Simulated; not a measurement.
# What BLYP and B3LYP cost for CH4BFN2S

CH4BFN2S (SMILES NB1NC1(F)S) has 10 atoms, and is taken here as neutral and with spin multiplicity 1. A geometry optimisation at the B3LYP-D4/def2-mTZVP level (129 basis functions) needed 80 s, on 2 threads of an Intel Xeon at 2.6 GHz (Ice Lake). Every run below took under five minutes.

Neighbour distances at the start include: C–S 1.76 Å, C–F 1.45 Å, C–N 1.42 Å, B–N 1.55 to 1.58 Å. Geometry optimisations, computed with an electronic-structure code.

| Method | Basis | Energy (hartree) | Dipole (D) | Wall time | Hardware | Notes |
| --- | --- | --- | --- | --- | --- | --- |
| BLYP | STO-3G (38 functions) | −664.65376 | 2.19 | 32 s | 1 thread, AMD EPYC 9R45 (Zen 5) | unrestricted |
| B3LYP-D4 | def2-mTZVP (129 functions) | −673.05544 | 3.37 | 80 s | 2 threads, Intel Xeon at 2.6 GHz (Ice Lake) |  |
| PBE0 | def2-SVP (108 functions) | −672.16096 | 3.15 | 39 s | 2 threads, Intel Xeon 6975P-C (Granite Rapids) |  |

No ratio to BLYP/STO-3G is drawn for B3LYP-D4/def2-mTZVP or PBE0/def2-SVP, since the runs differ in hardware and settings.

The B3LYP-D4/def2-mTZVP run was launched with `dft run input.yaml --threads 2 --pin off --max-ram 3072MiB --backend cpu --events-out ev --progress --plain --runs-dir out`.

Each time is the wall time of a single run on a shared host, where other jobs can slow it. The times of the program are those of a development build of December 2026. Unless noted, its times include a search for a lower state from other starts. Results belong to these settings; their convergence is not shown here.
